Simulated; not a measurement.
# The cost of calculations on GeSiH5S

GeSiH5S (SMILES [SiH3][GeH-][SH]) has 8 atoms, and is taken here with a charge of −1 and with spin multiplicity 1. A run at the r²SCAN-D4/def2-SVPD level (129 basis functions) needed 3.9 s, on 2 threads of an Intel Xeon at 2.5 GHz (Skylake/Cascade Lake).

Neighbour distances include: Ge–S 2.39 Å, Ge–Si 2.39 Å, Ge–H 1.68 Å, S–H 1.32 Å. Single points, run with an electronic-structure code. Each one ran with 2 threads of an Intel Xeon at 2.5 GHz (Skylake/Cascade Lake).
- r²SCAN-D4 (def2-SVPD, 129 functions; no search from other starts): 3.9 s; energy −2767.23006 hartree
- HF (STO-3G, 41 functions): 0.53 s; energy −2733.30920 hartree

No ratio is drawn from the two times, since the runs differ in settings.

The r²SCAN-D4/def2-SVPD run was launched with `dft run input.yaml --threads 2 --pin off --max-ram 4350MiB --events-out events.jsonl --progress --plain --runs-dir runs`.

Times are wall-clock times, each measured once on a host shared with other jobs, which makes it rough. The program was a development build of December 2026, and later builds may differ in speed. Unless noted, its times include a search for a lower state from other starts. The results hold for the settings shown, and need not be converged.
